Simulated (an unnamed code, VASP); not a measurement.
Timings for ScCo: PBE, HSE06 and more

The system is a crystal of composition ScCo. A run at the HSE06 level (2 atoms, 6×6×6 k mesh) needed 84 s in the unnamed code, on 1 thread of an AMD EPYC 7B13 (Zen 3).

Cell: 2 atoms, space group Pm-3m, edges of 3.145 Å, angles of 90°, 15.55 Å³ per atom. Single points, computed with the unnamed code.

Method  Basis        k mesh    Gap (eV)  Pressure (GPa)  Net moment (μB)  Wall time  Hardware                                        Notes
PBE     PAW, 420 eV  14×14×14  none      −3.0            –                2.4 s      1 thread, AMD EPYC 7B13 (Zen 3)                 no spin polarisation; also forces and stress
PBEsol  PAW, 600 eV  16×16×16  none      –               –                1.7 s      2 threads, Intel Xeon 6975P-C (Granite Rapids)  no spin polarisation
r²SCAN  PAW, 500 eV  14×14×14  none      −5.3            –                6.5 s      1 thread, AMD EPYC 7B13 (Zen 3)                 no spin polarisation; also forces and stress
HSE06   PAW, 420 eV  6×6×6     none      6.1             0.27             84 s       1 thread, AMD EPYC 7B13 (Zen 3)                 spin-polarised; also forces, stress and populations

No ratio to PBE is drawn for r²SCAN or HSE06, since the runs differ in settings.

The starting cell is the same as above. Relaxations of cell and atoms, run with VASP 6.6.1. Further output: populations. Settings: plane waves to 600 eV with PAW (Co, Sc_sv).

Method        k mesh    Relaxed volume (Å³/atom)  Gap (eV)  Hardware                           Notes
PBE-D4+U+SOC  8×8×8     16.36                     –         1 MPI rank, AMD EPYC 7R13 (Zen 3)  U = 1 eV on Co, 5.3 eV on Sc; noncollinear spin
r²SCAN        10×10×10  14.95                     none      1 MPI rank, AMD EPYC (Zen 5)       spin-polarised

The HSE06 run was launched with:
    dft run input.yaml --threads 1 --pin off --max-ram 2560MiB --backend cpu --events-out ev --progress --plain --runs-dir out

Times are wall-clock times, each measured once on a host shared with other jobs, which makes it rough. The times of the unnamed code are those of a development build of December 2026. Some runs may not have reached the lowest state. The results hold for the settings shown, and need not be converged.
